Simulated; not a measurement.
# The cost of calculations on Mo2Si2

Mo2Si2 has 4 atoms, and is taken here with a charge of +1 and with spin multiplicity 2. A run at the PBE0-D4/def2-TZVP level (154 basis functions) finished in 29 s, on 2 threads of an Arm Neoverse V1, building on an earlier run.

Neighbour distances: Mo–Mo 2.10 Å, Mo–Si 2.42 Å, Si–Si 2.52 Å. Single points, computed with an electronic-structure code. Settings: def2-TZVP (154 functions); unrestricted; no search from other starts; core potential; started from an earlier run. Hardware for each run: 2 threads of an Arm Neoverse V1.

| Method | Energy (hartree) | Wall time |
| --- | --- | --- |
| PBE-D4 | −714.90462 | 56 s |
| r²SCAN-D4 | −715.12131 | 49 s |
| PBE0-D4 | −714.83276 | 29 s |

No ratio to PBE-D4 is drawn for r²SCAN-D4 or PBE0-D4, because of a start from an earlier run.

The PBE0-D4 run was launched with `dft run in.yaml --threads 2 --pin off --events-out ev --progress --plain --max-ram 4352MiB`.

Each time is the wall time of a single run on a host shared with other jobs, which makes it rough. The times of the program are those of a development build of December 2026. Results belong to these settings; their convergence is not shown here.
